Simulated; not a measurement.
# What PBE and PBE0 cost for C2H5BS

C2H5BS has 9 atoms, and is taken here as neutral and with spin multiplicity 1. A geometry optimisation at the PBE0-D4/def2-TZVP level (160 basis functions) took 48 s, on 2 threads of an Arm Neoverse V2. Every run below took under a minute.

Neighbour distances at the start include: C–S 1.88 Å, B–S 2.24 Å, B–C 1.41 to 1.53 Å, S–H 1.36 Å. Geometry optimisation, computed with an electronic-structure code. Settings: def2-TZVP (160 functions). PBE0-D4 took 48 s on 2 threads of an Arm Neoverse V2. Result: energy −501.98474 hartree, dipole 2.10 D.

Neighbour distances at the start include: C–S 1.86 Å, B–S 1.75 Å, B–C 1.53 to 1.54 Å, S–H 1.36 Å. Geometry optimisation, computed with an electronic-structure code. Settings: def2-SVP (85 functions). PBE-D4 took 22 s on 2 threads of an Arm Neoverse V2. Result: energy −501.68253 hartree, dipole 2.63 D.

The PBE0-D4/def2-TZVP run was launched with `dft run in.yaml --threads 2 --pin off --events-out ev --progress --plain --max-ram 4352MiB`.

Each time is the wall time of a single run on a shared host, where other jobs can slow it. The program was a development build of December 2026, and later builds may differ in speed. Unless noted, its times include a search for a lower state from other starts. The results hold for the settings shown, and need not be converged.
